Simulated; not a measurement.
# C2H4OSi at 6 levels of theory: results, times and hardware

C2H4OSi has 8 atoms, and is taken here as neutral and with spin multiplicity 1. A run at the CCSD(T)/def2-TZVPP level (191 basis functions) finished in 60 s, on 2 threads of an Arm Neoverse V1. Every run below took under five minutes.

Neighbour distances: Si–O 1.52 Å, C–C 1.20 Å, Si–H 1.49 Å, C–H 1.07 Å. No bond of normal length joins C2H2 and SiH2O, which come within 2.53 Å. Single points, run with an electronic-structure code. Settings: def2-TZVPP (191 functions). Hardware for each run: 2 threads of an Arm Neoverse V1.

| Method | Energy (hartree) | Correlation energy (hartree) | HOMO–LUMO gap (eV) | Wall time | Notes |
| --- | --- | --- | --- | --- | --- |
| PBE-D4 | −442.98663 | – | – | 2.2 s |  |
| r²SCAN-D4 | −443.20376 | – | – | 4.5 s |  |
| B3LYP-D4 | −443.35318 | – | – | 3.3 s |  |
| PBE0-D4 | −443.01267 | – | 6.48 | 3.0 s |  |
| ωB97M-V | −443.23928 | – | – | 9.0 s |  |
| CCSD(T) | −442.57055 | −0.72760 | – | 60 s | 8 frozen orbitals |

On like hardware and at like settings, r²SCAN-D4 took about 2.1 times as long as PBE-D4, ωB97M-V about 4.2 times and CCSD(T) about 28 times.

The CCSD(T) run was launched with `dft run in.yaml --threads 2 --pin off --events-out ev --progress --plain --max-ram 4352MiB`.

Each time is the wall time of a single run on a shared host, where other jobs can slow it. The program was a development build of December 2026, and later builds may differ in speed. Unless noted, its times include a search for a lower state from other starts. Results belong to these settings; their convergence is not shown here.
